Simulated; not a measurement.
# What r²SCAN and CCSD(T) cost for C3H9BOSi

C3H9BOSi (SMILES B[Si](C)(C)C=O) has 15 atoms, and is taken here as neutral and with spin multiplicity 1. A run at the CCSD(T)/def2-SVP level (133 basis functions) finished in 64 s, on 2 threads of an AMD EPYC (Zen 3).

Neighbour distances include: Si–C 1.88 to 1.96 Å, B–Si 2.01 Å, C–O 1.21 Å, C–H 1.10 to 1.13 Å. Single points, computed with an electronic-structure code. Each one ran with 2 threads of an AMD EPYC (Zen 3).

| Method | Basis | Energy (hartree) | Correlation energy (hartree) | Wall time | Notes |
| --- | --- | --- | --- | --- | --- |
| MP2 | def2-TZVPP (323 functions) | −508.34391 | −0.95941 | 30 s | 10 frozen orbitals |
| CCSD(T) | def2-SVP (133 functions) | −507.90288 | −0.87336 | 64 s | 10 frozen orbitals |

No cost ratio is given, since the runs differ in settings.

Another geometry was used too. Neighbour distances include: Si–C 1.91 to 1.95 Å, B–Si 1.95 Å, C–O 1.20 Å, C–H 1.09 to 1.11 Å. Single point, run with an electronic-structure code. Settings: def2-SVP (133 functions); no search from other starts. r²SCAN-D4 took 6.0 s on 2 threads of an AMD EPYC (Zen 3). Result: energy −508.83991 hartree, HOMO–LUMO gap 2.24 eV.

The CCSD(T)/def2-SVP run was launched with `dft run input.yaml --threads 2 --pin off --max-ram 5220MiB --events-out events.jsonl --progress --plain --runs-dir runs`.

Times are wall-clock times, each measured once on a shared host, where other jobs can slow it. The program was a development build of December 2026, and later builds may differ in speed. Unless noted, its times include a search for a lower state from other starts. Results belong to these settings; their convergence is not shown here.
